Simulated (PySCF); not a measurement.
# What OPBE and PBE0 cost for AuAlF3

AuAlF3 has 5 atoms, and is taken here with a charge of +1 and with spin multiplicity 1. A run at the PBE0-D3(BJ)/def2-TZVP level (170 basis functions) needed 6.2 s in PySCF, on 1 thread of an Arm Neoverse V2.

Neighbour distances: Au–F 2.20 Å, Al–F 1.63 to 1.71 Å. Single points, run with PySCF 2.14.0 (with in-house routines). Settings: def2-TZVP (170 functions); density fitting; core potential. Each run used 1 thread of an Arm Neoverse V2.

| Method | Energy (hartree) | HOMO–LUMO gap (eV) | Wall time |
| --- | --- | --- | --- |
| OPBE | −677.80472 | 2.61 | 10 s |
| r²SCAN-D3(BJ) | −677.63907 | 2.75 | 14 s |
| B97-2 | −677.80965 | 4.74 | 5.3 s |
| BHandHLYP | −677.51218 | 7.65 | 5.8 s |
| PBE0-D3(BJ) | −677.33037 | 5.05 | 6.2 s |

With matching settings and hardware, PBE0-D3(BJ) took about 0.61 times as long as OPBE. A ratio under one can come from fewer iterations or a quieter host. No ratio to OPBE is drawn for r²SCAN-D3(BJ), since the runs differ in settings.

Each time is the wall time of a single run on a host shared with other jobs, which makes it rough. Results belong to these settings; their convergence is not shown here.
